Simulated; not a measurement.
# B31GeN32 at 2 levels of theory: results, times and hardware

The system is a supercell of composition B31GeN32. A run at the HSE06 level (64 atoms, 1×1×1 shifted k mesh) finished in 8.5 s, on one NVIDIA GB200 GPU and 8 threads of an Arm Neoverse V2.

Cell: 64 atoms, edges of 7.212 Å, angles of 90°, 5.86 Å³ per atom. Single point with forces, populations and analysis of states, run with an electronic-structure code. Settings: plane waves to 420 eV with PAW; a 1×1×1 shifted k mesh; spin-polarised; symmetry off. HSE06 took 8.5 s on one NVIDIA GB200 GPU and 8 threads of an Arm Neoverse V2. Result: gap 0.90 eV, largest force 0.323 eV/Å, net moment 1.00 μB.

At one k point in this cell, the results of HSE06 may be off.

Starting cell: 64 atoms, edges of 7.212 Å, angles of 90°, 5.86 Å³ per atom. Its atoms' positions may differ from those above. Relaxation of the atoms, run with an electronic-structure code. Further output: populations. Settings: plane waves to 420 eV with PAW; a 1×1×1 shifted k mesh; spin-polarised; symmetry off. PBEsol took 4.8 s on one NVIDIA GB200 GPU and 8 threads of an Arm Neoverse V2. Result: gap 0.28 eV, net moment 1.00 μB.

The HSE06 run was launched with `dft run in.yaml --threads 8 --pin off --max-ram 118750MiB --runs-dir r --events-out ev --progress --plain --backend cuda --devices 0, --max-vram 170GiB`.

Each time is the wall time of a single run on a shared host, where other jobs can slow it. Other jobs may have used the GPU too. The times of the program are those of a development build of December 2026. With spin, its times can include a search for a lower state. Gaps lie between the cell's highest filled and lowest empty level on the k mesh. The 1×1×1 mesh is coarse, and a denser one would cost more. Some runs may not have reached the lowest state. The results hold for the settings shown, and need not be converged.
